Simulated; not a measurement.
# CHS2Si: results and run times by method

CHS2Si (SMILES S1C2S[Si]12) has 5 atoms, and is taken here as neutral and with spin multiplicity 2. A run at the CCSD(T)/def2-SVP level (73 basis functions) needed 5.7 s, on 2 threads of an Intel Xeon Platinum 8259CL (Cascade Lake). Every run below took under a minute.

Neighbour distances: Si–S 2.27 Å, C–S 1.76 Å, Si–C 2.03 Å, C–H 1.08 Å. Single points, computed with an electronic-structure code. Settings: unrestricted. Each run used 2 threads of an Intel Xeon Platinum 8259CL (Cascade Lake).

| Method | Basis | Energy (hartree) | Correlation energy (hartree) | Dipole (D) | Wall time | Notes |
| --- | --- | --- | --- | --- | --- | --- |
| PBE0 | def2-TZVPD (181 functions) | −1124.15932 | – | 0.80 | 14 s | also forces |
| MP2 | def2-TZVPP (171 functions) | −1123.04192 | −0.59679 | – | 8.4 s | 16 frozen orbitals |
| CCSD(T) | def2-SVP (73 functions) | −1122.53928 | −0.52401 | – | 5.7 s | 16 frozen orbitals |

No ratio to PBE0/def2-TZVPD is drawn for MP2/def2-TZVPP or CCSD(T)/def2-SVP, since the runs differ in settings.

Another geometry was used too. Neighbour distances: Si–S 2.27 Å, C–S 1.75 Å, Si–C 2.08 Å, C–H 1.08 Å. Single point, computed with an electronic-structure code. Settings: def2-SVP (73 functions); unrestricted; no search from other starts. r²SCAN-D4 took 2.1 s on 2 threads of an Intel Xeon Platinum 8259CL (Cascade Lake). Result: energy −1124.07723 hartree.

The CCSD(T)/def2-SVP run was launched with `dft run input.yaml --threads 2 --pin off --max-ram 4350MiB --events-out events.jsonl --progress --plain --runs-dir runs`.

Times are wall-clock times, each measured once on a host shared with other jobs, which makes it rough. The program was a development build of December 2026, and later builds may differ in speed. Unless noted, its times include a search for a lower state from other starts. The results hold for the settings shown, and need not be converged.
